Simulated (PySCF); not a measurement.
# What PBE0 and B3LYP cost for C6H6F2

C6H6F2 (SMILES FC1(F)C=CC2CC21) has 14 atoms, and is taken here as neutral and with spin multiplicity 1. An NMR calculation at the B3LYP/pcSseg-1 level (166 basis functions) finished in 36 s in PySCF, on 1 thread of an Arm Neoverse N1.

Neighbour distances: C–F 1.36 Å, C–C 1.34 to 1.52 Å, C–H 1.09 Å. NMR calculations, computed with PySCF 2.14.0 (with in-house routines). Settings: pcSseg-1 (166 functions); density fitting. Hardware for each run: 1 thread of an Arm Neoverse N1.

| Method | Mean C shielding (ppm) | Mean H shielding (ppm) | HOMO–LUMO gap (eV) | Wall time | Notes |
| --- | --- | --- | --- | --- | --- |
| B3LYP | 96.1 | 28.52 | 6.65 | 36 s |  |
| PBE0 | 102.0 | 28.35 | 7.10 | 47 s | also field gradients and fields on a grid |

No ratio is drawn from the two times, since the runs differ in settings.

Times are wall-clock times, each measured once on a shared host, where other jobs can slow it. Results belong to these settings; their convergence is not shown here.
